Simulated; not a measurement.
# The cost of calculations on B4N4H16

B4N4H16 has 24 atoms, and is taken here with a charge of −1 and with spin multiplicity 2. A run at the PBE0-D4/def2-SVP level (192 basis functions) finished in 13 s, on 4 threads of an Arm Neoverse V1. Every run below took under a minute.

Neighbour distances: B–N 1.59 to 1.60 Å, N–H 1.02 to 1.03 Å, B–H 1.22 to 1.23 Å. Single points, computed with an electronic-structure code. Settings: def2-SVP (192 functions); unrestricted; no search from other starts. Each run used 4 threads of an Arm Neoverse V1.
- PBE-D4 (started from an earlier run): 7.0 s; energy −327.47161 hartree
- HF (started from an earlier run): 13 s; energy −325.63899 hartree
- PBE0-D4: 13 s; energy −327.52552 hartree

No ratio to PBE-D4 is drawn for PBE0-D4, since the runs differ in settings. The highest filled level lies above zero in at least one run, where the extra charge is then held only by the finite basis.

The PBE0-D4 run was launched with `dft run in.yaml --threads 4 --pin off --events-out ev --progress --plain --max-ram 4787MiB`.

Times are wall-clock times, each measured once on a shared host, where other jobs can slow it. The program was a development build of December 2026, and later builds may differ in speed. Results belong to these settings; their convergence is not shown here.
